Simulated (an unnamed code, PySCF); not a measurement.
# The cost of calculations on Al2H4Se

Al2H4Se (SMILES [AlH2][AlH][SeH]) has 7 atoms, and is taken here as neutral and with spin multiplicity 1. A run at the CCSD(T)/def2-TZVPP level (188 basis functions) finished in 59 s in the unnamed code, on 2 threads of an Arm Neoverse V1.

Neighbour distances: Al–Se 2.33 Å, Al–Al 2.58 Å, Se–H 1.47 Å, Al–H 1.59 Å. Single points, computed with the unnamed code. Each run used 2 threads of an Arm Neoverse V1.

| Method | Basis | Energy (hartree) | Correlation energy (hartree) | HOMO–LUMO gap (eV) | Dipole (D) | Wall time | Notes |
| --- | --- | --- | --- | --- | --- | --- | --- |
| LDA | def2-TZVPP (188 functions) | −2883.27305 | – | 2.92 | – | 1.4 s |  |
| BLYP-D4 | def2-TZVPP (188 functions) | −2888.88734 | – | 3.07 | – | 2.7 s |  |
| B97M-V | def2-TZVPP (188 functions) | −2888.29389 | – | 3.32 | – | 12 s |  |
| r²SCAN-D4 | def2-TZVPP (188 functions) | −2888.77276 | – | 3.52 | 0.80 | 6.5 s | also forces |
| BHLYP-D4 | def2-TZVPP (188 functions) | −2888.83957 | – | 6.52 | – | 3.8 s |  |
| HSE06-D4 | def2-TZVPP (188 functions) | −2888.31967 | – | 4.06 | – | 4.2 s |  |
| PBE0-D4 | def2-TZVPP (188 functions) | −2888.32944 | – | 4.82 | – | 3.8 s |  |
| B2PLYP | def2-TZVPP (188 functions) | −2888.22340 | – | – | – | 6.5 s | 19 frozen orbitals |
| MP2 | def2-QZVPP (349 functions) | −2886.84984 | −0.74422 | – | – | 20 s | 19 frozen orbitals |
| RPA@PBE | def2-TZVPP (188 functions) | −2886.75805 | −0.76211 | – | – | 4.8 s | 19 frozen orbitals |
| CCSD(T) | def2-TZVPP (188 functions) | −2886.52959 | −0.48525 | – | – | 59 s | 19 frozen orbitals |

With matching settings and hardware, B2PLYP/def2-TZVPP took about 4.5 times as long as LDA/def2-TZVPP, RPA@PBE/def2-TZVPP about 3.3 times and CCSD(T)/def2-TZVPP about 41 times. No ratio to LDA/def2-TZVPP is drawn for r²SCAN-D4/def2-TZVPP or MP2/def2-QZVPP, since the runs differ in settings.

Neighbour distances: Al–Se 2.33 Å, Al–Al 2.58 Å, Se–H 1.47 Å, Al–H 1.59 Å. Single points, computed with PySCF 2.14.0.

| Method | Basis | Energy (hartree) | Correlation energy (hartree) | HOMO–LUMO gap (eV) | Dipole (D) | Notes |
| --- | --- | --- | --- | --- | --- | --- |
| BP86 | def2-SVP (88 functions) | −2888.69087 | – | 3.13 | 0.70 | also forces |
| TPSS | aug-cc-pVDZ (126 functions) | −2888.78193 | – | 3.41 | 0.75 | also forces |
| HF | def2-SVP (88 functions) | −2885.57609 | – | 9.93 | 1.24 | also forces |
| PBE0 | def2-SVP (88 functions) | −2887.85937 | – | 4.84 | 0.89 | also forces |
| MP2 | 6-31G* (76 functions) | −2886.04418 | −0.35315 | – | – | 19 frozen orbitals |

At the same numerical settings on the same kind of machine, PBE0/def2-SVP took about as long as BP86/def2-SVP. No ratio to BP86/def2-SVP is drawn for TPSS/aug-cc-pVDZ or MP2/6-31G*, since the runs differ in hardware or settings.

The CCSD(T)/def2-TZVPP run was launched with `dft run in.yaml --threads 2 --pin off --events-out ev --progress --plain --max-ram 4352MiB`.

Times are wall-clock times, each measured once on a shared host, where other jobs can slow it. The times of the unnamed code are those of a development build of December 2026. Unless noted, its times include a search for a lower state from other starts. The results hold for the settings shown, and need not be converged.
